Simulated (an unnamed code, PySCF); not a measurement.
C3H3NO: results and run times by method

C3H3NO (SMILES C=C(O)C#N) has 8 atoms, and is taken here as neutral and with spin multiplicity 1. A run at the CCSD(T)/def2-TZVPP level (197 basis functions) needed 86 s in the unnamed code, on 2 threads of an Arm Neoverse V1.

Neighbour distances include: C–O 1.36 Å, C–N 1.15 Å, C–C 1.33 to 1.43 Å, O–H 0.96 Å. Single points, run with the unnamed code. Each one ran with 2 threads of an Arm Neoverse V1.

Method      Basis                       Energy (hartree)  Correlation energy (hartree)  HOMO–LUMO gap (eV)  Dipole (D)  Wall time  Notes
LDA         def2-TZVPP (197 functions)  −244.10491        –                             4.13                –           1.2 s
BLYP-D4     def2-TZVPP (197 functions)  −246.10430        –                             4.16                –           2.2 s
B97M-V      def2-TZVPP (197 functions)  −246.12322        –                             4.65                –           9.5 s
r²SCAN-D4   def2-TZVPP (197 functions)  −246.01604        –                             4.54                2.22        5.0 s      also forces
HSE06-D4    def2-TZVPP (197 functions)  −245.85648        –                             5.52                –           3.2 s
PBE0-D4     def2-TZVPP (197 functions)  −245.86905        –                             6.30                –           2.9 s
r²SCAN0-D4  def2-TZVPP (197 functions)  −245.97716        –                             6.53                –           5.5 s
PBE-QIDH    def2-TZVPP (197 functions)  −245.82367        –                             –                   –           6.5 s      5 frozen orbitals
MP2         def2-QZVPP (375 functions)  −245.68156        −0.95065                      –                   –           21 s       5 frozen orbitals
RPA@PBE     def2-TZVPP (197 functions)  −246.04807        −1.37922                      –                   –           5.5 s      5 frozen orbitals
CCSD(T)     def2-TZVPP (197 functions)  −245.66611        −0.94570                      –                   –           86 s       5 frozen orbitals

With matching settings and hardware, PBE-QIDH/def2-TZVPP took about 5.2 times as long as LDA/def2-TZVPP, RPA@PBE/def2-TZVPP about 4.4 times and CCSD(T)/def2-TZVPP about 68 times. No ratio to LDA/def2-TZVPP is drawn for r²SCAN-D4/def2-TZVPP or MP2/def2-QZVPP, since the runs differ in settings.

The geometry is the same as above. Single points, run with PySCF 2.14.0. Each run used 1 thread of an Intel Xeon at 2.7 GHz.

Method   Basis                    Energy (hartree)  Correlation energy (hartree)  HOMO–LUMO gap (eV)  Dipole (D)  Notes
HF       def2-SVP (85 functions)  −244.43016        –                             12.87               1.97        also forces
PBE0     def2-SVP (85 functions)  −245.58145        –                             6.34                1.92        also forces
CCSD(T)  6-31G* (76 functions)    −245.36456        −0.75101                      –                   –           5 frozen orbitals

The CCSD(T)/def2-TZVPP run was launched with:
    dft run in.yaml --threads 2 --pin off --events-out ev --progress --plain --max-ram 4352MiB

Times are wall-clock times, each measured once on a host shared with other jobs, which makes it rough. The times of the unnamed code are those of a development build of December 2026. Unless noted, its times include a search for a lower state from other starts. The results hold for the settings shown, and need not be converged.
